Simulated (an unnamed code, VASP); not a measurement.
# The cost of calculations on Mg7La

The system is a crystal of composition Mg7La. A run at the r²SCAN level (8 atoms, 4×4×4 k mesh) took 22 min in VASP, with 1 MPI rank on an AMD EPYC 7R13 (Zen 3).

Cell: 8 atoms, space group P-6m2, edges of 6.756, 6.756 and 5.218 Å, angles of 90°, 90° and 120°, 25.78 Å³ per atom. Single point with forces, stress, Bader charges and fields on a grid, computed with the unnamed code. Settings: plane waves to 420 eV with PAW; a 6×6×8 k mesh; no spin polarisation; PBE. Result: no gap, pressure 0.0 GPa, largest force 0.048 eV/Å.

The cell is the same as above. Single point with forces and stress, computed with VASP 6.6.1. Settings: plane waves to 520 eV with PAW (La, Mg); a 4×4×4 k mesh; no spin polarisation. r²SCAN took 22 min with 1 MPI rank on an AMD EPYC 7R13 (Zen 3). Result: no gap, pressure −0.7 GPa, largest force 0.171 eV/Å.

The time of r²SCAN includes a first step with PBE, which took 2.8 min.

Each step of the r²SCAN run was launched with `mpirun -np 1 vasp_std > vasp.out`.

Each time is the wall time of a single run on a shared host, where other jobs can slow it. The unnamed code was a development build of December 2026. Results belong to these settings; their convergence is not shown here.
